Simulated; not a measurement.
# The cost of calculations on CH4OSi2

CH4OSi2 has 8 atoms, and is taken here as neutral and with spin multiplicity 1. A run at the CCSD(T)/def2-TZVPP level (202 basis functions) took 76 s, on 2 threads of an Arm Neoverse V1.

Neighbour distances include: Si–O 1.65 Å, Si–C 1.68 to 1.77 Å, Si–H 1.50 Å, O–H 0.96 Å. No bond of normal length joins CH2OSi2 and H2, which come within 2.09 Å. Single points, computed with an electronic-structure code. Settings: def2-TZVPP (202 functions). Each run used 2 threads of an Arm Neoverse V1.

| Method | Energy (hartree) | Correlation energy (hartree) | HOMO–LUMO gap (eV) | Wall time | Notes |
| --- | --- | --- | --- | --- | --- |
| PBE-D4 | −694.22804 | – | – | 2.5 s |  |
| r²SCAN-D4 | −694.53062 | – | – | 5.5 s |  |
| B3LYP-D4 | −694.70344 | – | – | 3.0 s |  |
| PBE0-D4 | −694.26667 | – | 3.29 | 3.3 s |  |
| ωB97M-V | −694.55504 | – | – | 11 s |  |
| CCSD(T) | −693.53528 | −0.70597 | – | 76 s | 12 frozen orbitals |

At the same numerical settings on the same kind of machine, r²SCAN-D4 took about 2.2 times as long as PBE-D4, ωB97M-V about 4.3 times and CCSD(T) about 31 times.

The CCSD(T) run was launched with `dft run in.yaml --threads 2 --pin off --events-out ev --progress --plain --max-ram 4352MiB`.

Times are wall-clock times, each measured once on a host shared with other jobs, which makes it rough. The times of the program are those of a development build of December 2026. Unless noted, its times include a search for a lower state from other starts. The results hold for the settings shown, and need not be converged.
